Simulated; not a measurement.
# What PBE and PBE0 cost for C4H12GeO3

C4H12GeO3 has 20 atoms, and is taken here with a charge of +1 and with spin multiplicity 2. A run at the PBE0-D4/def2-TZVP level (337 basis functions) needed 20 s, on one NVIDIA H100 GPU and 2 threads of an AMD EPYC 7R13 (Zen 3). Every run below took under a minute.

Neighbour distances: Ge–O 1.79 to 1.80 Å, Ge–C 1.94 Å, C–O 1.42 Å, C–H 1.11 to 1.12 Å. Single points, run with an electronic-structure code. Settings: def2-TZVP (337 functions); unrestricted; no search from other starts. Each run used one NVIDIA H100 GPU and 2 threads of an AMD EPYC 7R13 (Zen 3).

| Method | Energy (hartree) | Wall time | Notes |
| --- | --- | --- | --- |
| PBE-D4 | −2461.44036 | 19 s | started from an earlier run |
| LC-ωPBE | −2461.65736 | 23 s | started from an earlier run |
| PBE0-D4 | −2461.49140 | 20 s |  |

No ratio to PBE-D4 is drawn for LC-ωPBE or PBE0-D4, because of different settings or a start from an earlier run. A busy host probably lengthened the runs of PBE-D4, LC-ωPBE and PBE0-D4.

The PBE0-D4 run was launched with `dft run in.yaml --threads 2 --pin off --events-out ev --progress --plain --max-ram 32768MiB --backend cuda --devices 0, --max-vram 18GiB`.

Times are wall-clock times, each measured once on a shared host, where other jobs can slow it. Other jobs may have used the GPU too. The program was a development build of December 2026, and later builds may differ in speed. Results belong to these settings; their convergence is not shown here.
